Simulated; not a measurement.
What BLYP and CCSD(T) cost for C2H4ClFO

C2H4ClFO (SMILES OC(Cl)CF) has 9 atoms, and is taken here as neutral and with spin multiplicity 1. A run at the CCSD(T)/def2-TZVPP level (222 basis functions) took 51 s, on 4 threads of an Intel Xeon Platinum 8581C (Emerald Rapids).

Neighbour distances include: C–Cl 1.82 Å, C–F 1.38 Å, C–O 1.37 Å, C–C 1.51 Å. Single points, computed with an electronic-structure code. Hardware for each run: 4 threads of an Intel Xeon Platinum 8581C (Emerald Rapids).

Method      Basis                       Energy (hartree)  Correlation energy (hartree)  HOMO–LUMO gap (eV)  Dipole (D)  Wall time  Notes
BLYP-D4     def2-TZVPP (222 functions)  −713.95479        –                             6.58                –           1.1 s
revPBE-D4   def2-TZVPP (222 functions)  −713.85760        –                             6.65                –           1.1 s
B97M-V      def2-TZVPP (222 functions)  −713.82400        –                             7.45                –           4.2 s
r²SCAN-D4   def2-TZVPP (222 functions)  −713.85005        –                             7.26                2.16        2.2 s      also forces
HSE06-D4    def2-TZVPP (222 functions)  −713.56940        –                             8.45                –           1.8 s
PBE0-D4     def2-TZVPP (222 functions)  −713.58928        –                             9.24                –           1.6 s
r²SCANh-D4  def2-TZVPP (222 functions)  −713.83499        –                             8.22                –           2.3 s
B2PLYP      def2-TZVPP (222 functions)  −713.69976        –                             –                   –           2.7 s      9 frozen orbitals
MP2         def2-QZVPP (418 functions)  −713.10439        −1.10247                      –                   –           12 s       9 frozen orbitals
RPA@PBE     def2-TZVPP (222 functions)  −713.51891        −1.60010                      –                   –           2.8 s      9 frozen orbitals
CCSD(T)     def2-TZVPP (222 functions)  −713.06800        −1.09019                      –                   –           51 s       9 frozen orbitals

At the same numerical settings on the same kind of machine, B2PLYP/def2-TZVPP took about 2.4 times as long as BLYP-D4/def2-TZVPP, RPA@PBE/def2-TZVPP about 2.6 times and CCSD(T)/def2-TZVPP about 46 times. No ratio to BLYP-D4/def2-TZVPP is drawn for r²SCAN-D4/def2-TZVPP or MP2/def2-QZVPP, since the runs differ in settings.

The CCSD(T)/def2-TZVPP run was launched with:
    dft run in.yaml --threads 4 --pin off --events-out ev --progress --plain --max-ram 10444MiB

Times are wall-clock times, each measured once on a shared host, where other jobs can slow it. The program was a development build of December 2026, and later builds may differ in speed. Unless noted, its times include a search for a lower state from other starts. The results hold for the settings shown, and need not be converged.
